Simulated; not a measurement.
The cost of calculations on C3H2F3N

C3H2F3N has 9 atoms, and is taken here with a charge of +1 and with spin multiplicity 2. A run at the CCSD(T)/def2-TZVPP level (245 basis functions) took 25 s, on one NVIDIA H100 GPU and 2 threads of an AMD EPYC 7R13 (Zen 3). Every run below took under five minutes.

Neighbour distances: C–F 1.33 to 1.34 Å, C–N 1.15 Å, C–C 1.45 to 1.52 Å, C–H 1.09 Å. Single points, run with an electronic-structure code. Settings: unrestricted.

Method     Basis                       Energy (hartree)  Correlation energy (hartree)  Wall time  Hardware                                            Notes
PBE-D4     def2-TZVPP (245 functions)  −469.06952        –                             22 s       2 threads, AMD EPYC 7R13 (Zen 3)
r²SCAN-D4  def2-TZVPP (245 functions)  −469.33014        –                             51 s       2 threads, AMD EPYC 7R13 (Zen 3)
B3LYP-D4   def2-TZVPP (245 functions)  −469.54287        –                             35 s       2 threads, AMD EPYC 7R13 (Zen 3)
PBE0-D4    def2-TZVPP (245 functions)  −469.05608        –                             34 s       2 threads, AMD EPYC 7R13 (Zen 3)
ωB97M-V    def2-TZVPP (245 functions)  −469.40964        –                             3.2 min    2 threads, AMD EPYC 7R13 (Zen 3)
B2PLYP     def2-TZVPP (245 functions)  −469.22945        –                             49 s       2 threads, AMD EPYC 7R13 (Zen 3)                    7 frozen orbitals
MP2        def2-QZVPP (459 functions)  −468.77487        −1.43907                      16 s       1 × NVIDIA H100 + 2 threads, AMD EPYC 7R13 (Zen 3)  7 frozen orbitals
CCSD(T)    def2-TZVPP (245 functions)  −468.72235        −1.40651                      25 s       1 × NVIDIA H100 + 2 threads, AMD EPYC 7R13 (Zen 3)  7 frozen orbitals

No ratio to PBE-D4/def2-TZVPP is drawn for the higher levels, because of different hardware or settings or searches for a lower state.

The CCSD(T)/def2-TZVPP run was launched with:
    dft run in.yaml --threads 2 --pin off --events-out ev --progress --plain --max-ram 32768MiB --backend cuda --devices 0, --max-vram 18GiB

Times are wall-clock times, each measured once on a shared host, where other jobs can slow it. Other jobs may have used the GPU too. The times of the program are those of a development build of December 2026. Unless noted, its times include a search for a lower state from other starts. Results belong to these settings; their convergence is not shown here.
